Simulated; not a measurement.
# Timings for VO3: PBE, RPA@PBE and more

VO3 has 4 atoms, and is taken here with a charge of −1 and with spin multiplicity 3, which need not be its ground state. A run at the RPA@PBE/def2-TZVPD level (168 basis functions) finished in 7.5 s, on 4 threads of an Arm Neoverse N1, building on an earlier run. Every run below took under a minute.

Neighbour distances: V–O 1.66 to 1.83 Å. Single points, run with an electronic-structure code. Settings: unrestricted; no search from other starts. Each run used 4 threads of an Arm Neoverse N1.

| Method | Basis | Energy (hartree) | Correlation energy (hartree) | Wall time | Notes |
| --- | --- | --- | --- | --- | --- |
| LDA | def2-TZVPD (168 functions) | −1166.18776 | – | 2.2 s | started from an earlier run |
| PBE-D4 | def2-TZVPD (168 functions) | −1169.46951 | – | 3.9 s | started from an earlier run |
| r²SCAN-D4 | def2-TZVPD (168 functions) | −1169.76429 | – | 9.5 s | started from an earlier run |
| HF | STO-3G (33 functions) | −1154.62158 | – | 0.60 s |  |
| PBE0-D4 | def2-TZVPD (168 functions) | −1169.41547 | – | 13 s | started from an earlier run |
| ωB97M-V | def2-TZVPD (168 functions) | −1169.73201 | – | 49 s | started from an earlier run |
| ωB97X-V | def2-TZVPD (168 functions) | −1169.63948 | – | 36 s | started from an earlier run |
| MP2 | def2-TZVPD (168 functions) | −1168.74786 | −1.17344 | 5.5 s | 8 frozen orbitals; started from an earlier run |
| RPA@PBE | def2-TZVPD (168 functions) | −1169.21228 | −1.83045 | 7.5 s | 8 frozen orbitals; started from an earlier run |

No ratio to PBE-D4/def2-TZVPD is drawn for the higher levels, because of a start from an earlier run. The highest filled level lies above zero in at least one run, where the extra charge is then held only by the finite basis. ⟨S²⟩ of the unrestricted determinant reaches 2.65, against 2.00 for a pure spin state.

The RPA@PBE/def2-TZVPD run was launched with `dft run in.yaml --threads 4 --pin off --events-out ev --progress --plain --max-ram 3916MiB`.

Times are wall-clock times, each measured once on a shared host, where other jobs can slow it. The times of the program are those of a development build of December 2026. Results belong to these settings; their convergence is not shown here.
